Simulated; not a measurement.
# The cost of calculations on Ga2PF3

Ga2PF3 has 6 atoms, and is taken here with a charge of +1 and with spin multiplicity 2. A run at the CCSD(T)/def2-SVP level (124 basis functions) needed 69 s, on 4 threads of an Arm Neoverse V1, building on an earlier run. Every run below took under five minutes.

Neighbour distances: Ga–Ga 2.73 Å, Ga–P 2.23 Å, Ga–F 1.75 to 1.99 Å. Single points, run with an electronic-structure code. Settings: unrestricted; no search from other starts. Each run used 4 threads of an Arm Neoverse V1.

| Method | Basis | Energy (hartree) | Correlation energy (hartree) | Wall time | Notes |
| --- | --- | --- | --- | --- | --- |
| PBE-D4 | def2-TZVP (226 functions) | −4489.57706 | – | 5.5 s | started from an earlier run |
| BHLYP-D4 | def2-TZVP (226 functions) | −4490.42674 | – | 14 s | started from an earlier run |
| PBE0-D4 | def2-TZVP (226 functions) | −4489.66712 | – | 9.5 s |  |
| CCSD(T) | def2-SVP (124 functions) | −4485.64813 | −1.07581 | 69 s | 26 frozen orbitals; started from an earlier run |

No ratio to PBE-D4/def2-TZVP is drawn for BHLYP-D4/def2-TZVP, PBE0-D4/def2-TZVP or CCSD(T)/def2-SVP, because of different settings or a start from an earlier run.

The CCSD(T)/def2-SVP run was launched with `dft run in.yaml --threads 4 --pin off --events-out ev --progress --plain --max-ram 4787MiB`.

Times are wall-clock times, each measured once on a shared host, where other jobs can slow it. The times of the program are those of a development build of December 2026. Results belong to these settings; their convergence is not shown here.
